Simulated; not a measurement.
The cost of calculations on Si33C31

The system is a supercell of composition Si33C31. A run at the HSE06 level (64 atoms, 1×1×1 shifted k mesh) needed 91 s, on 7 threads of an Arm Neoverse V2. Every run below took under five minutes.

Cell: 64 atoms, edges of 8.714 Å, angles of 90°, 10.34 Å³ per atom. Single points with forces and populations, run with an electronic-structure code. Settings: no spin polarisation.

Method  Basis        k mesh         Gap (eV)  Largest force (eV/Å)  Wall time  Hardware                                            Notes
PBE     PAW, 420 eV  1×1×1 shifted  1.82      0.047                 10 s       1 × NVIDIA H100 + 2 threads, AMD EPYC 7R13 (Zen 3)  symmetry off; also analysis of states
PBEsol  PAW, 420 eV  3×3×3          0.65      0.117                 16 s       1 × NVIDIA H100 + 2 threads, AMD EPYC 7R13 (Zen 3)  also stress
r²SCAN  PAW, 500 eV  1×1×1 shifted  2.18      0.220                 15 s       1 × NVIDIA H100 + 2 threads, AMD EPYC 7R13 (Zen 3)  symmetry off; also analysis of states
HSE06   PAW, 420 eV  1×1×1 shifted  –         0.107                 91 s       7 threads, Arm Neoverse V2                          symmetry off; also analysis of states

No ratio to PBE is drawn for r²SCAN or HSE06, since the runs differ in hardware or settings. At one k point in this cell, the results of HSE06 may be off.

The HSE06 run was launched with:
    dft run in.yaml --threads 7 --pin off --max-ram 13300MiB --runs-dir r --events-out ev --progress --plain

Each time is the wall time of a single run on a host shared with other jobs, which makes it rough. Other jobs may have used the GPU too. The program was a development build of December 2026, and later builds may differ in speed. Gaps lie between the cell's highest filled and lowest empty level on the k mesh. The 1×1×1 mesh is coarse, and a denser one would cost more. Results belong to these settings; their convergence is not shown here.
